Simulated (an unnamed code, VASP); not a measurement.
# Rb3ScCl6 at 4 levels of theory: results, times and hardware

The system is a crystal of composition Rb3ScCl6. A run at the HSE06 level (10 atoms, 2×2×2 k mesh) took 51 s in the unnamed code, on one NVIDIA H100 GPU and 2 threads of an AMD EPYC 7R13 (Zen 3).

Cell: 10 atoms, space group Fm-3m, edges of 7.829 Å, angles of 60°, 33.94 Å³ per atom. Single points with forces, stress and bands on a path, computed with the unnamed code. Settings: no spin polarisation.

| Method | Basis | k mesh | Gap (eV) | Pressure (GPa) | Largest force (eV/Å) | Wall time | Hardware | Notes |
| --- | --- | --- | --- | --- | --- | --- | --- | --- |
| PBE | PAW, 420 eV | 4×4×4 | 4.12 | 0.7 | 0.028 | 11 s | 2 threads, AMD EPYC 7R13 (Zen 3) | also fields on a grid |
| r²SCAN | PAW, 500 eV | 4×4×4 | 4.59 | 0.0 | 0.000 | 10 s | 2 threads, AMD EPYC 7R13 (Zen 3) | also fields on a grid |
| HSE06 | PAW, 420 eV | 2×2×2 | 5.73 | 0.3 | 0.053 | 51 s | 1 × NVIDIA H100 + 2 threads, AMD EPYC 7R13 (Zen 3) |  |
| PBE0 | PAW, 420 eV | 2×2×2 | 6.50 | 0.3 | 0.057 | 41 s | 1 × NVIDIA H100 + 2 threads, AMD EPYC 7R13 (Zen 3) |  |

No ratio to PBE is drawn for r²SCAN, HSE06 or PBE0, since the runs differ in hardware or settings.

Starting cell: 10 atoms, space group Fm-3m, edges of 7.883 Å, angles of 60°, 34.64 Å³ per atom. Relaxation of the atoms, computed with VASP 6.6.1. Settings: plane waves to 520 eV with PAW (Cl, Rb_sv, Sc_sv); a 6×6×6 k mesh; no spin polarisation. r²SCAN result: gap 4.61 eV.

r²SCAN includes a first step with PBE.

Each step of the r²SCAN (VASP) run was launched with `mpirun -np 4 vasp_std > vasp.out`.

Times are wall-clock times, each measured once on a shared host, where other jobs can slow it. Other jobs may have used the GPU too. The unnamed code was a development build of December 2026, and later builds may differ in speed. Gaps are read on the k mesh, which can miss the band edges. Results belong to these settings; their convergence is not shown here.
